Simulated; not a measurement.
# Timings for CH3AlOSi: PBE, CCSD(T) and more

CH3AlOSi has 7 atoms, and is taken here as neutral and with spin multiplicity 1. A run at the CCSD(T)/def2-TZVPP level (188 basis functions) needed 38 s, on 2 threads of an Arm Neoverse V1.

Neighbour distances include: Al–O 1.74 Å, Si–C 1.72 Å, Al–C 1.84 Å, C–O 1.42 Å. Single points, run with an electronic-structure code. Settings: def2-TZVPP (188 functions). Each one ran with 2 threads of an Arm Neoverse V1.

| Method | Energy (hartree) | Correlation energy (hartree) | HOMO–LUMO gap (eV) | Wall time | Notes |
| --- | --- | --- | --- | --- | --- |
| PBE-D4 | −646.62100 | – | – | 2.2 s |  |
| r²SCAN-D4 | −646.91583 | – | – | 4.3 s |  |
| B3LYP-D4 | −647.08049 | – | – | 2.7 s |  |
| PBE0-D4 | −646.66190 | – | 3.89 | 2.8 s |  |
| ωB97M-V | −646.94806 | – | – | 9.5 s |  |
| CCSD(T) | −645.92439 | −0.64396 | – | 38 s | 12 frozen orbitals |

On like hardware and at like settings, r²SCAN-D4 took about 2.0 times as long as PBE-D4, ωB97M-V about 4.4 times and CCSD(T) about 17 times.

The CCSD(T) run was launched with `dft run in.yaml --threads 2 --pin off --events-out ev --progress --plain --max-ram 4352MiB`.

Times are wall-clock times, each measured once on a host shared with other jobs, which makes it rough. The program was a development build of December 2026, and later builds may differ in speed. Unless noted, its times include a search for a lower state from other starts. Results belong to these settings; their convergence is not shown here.
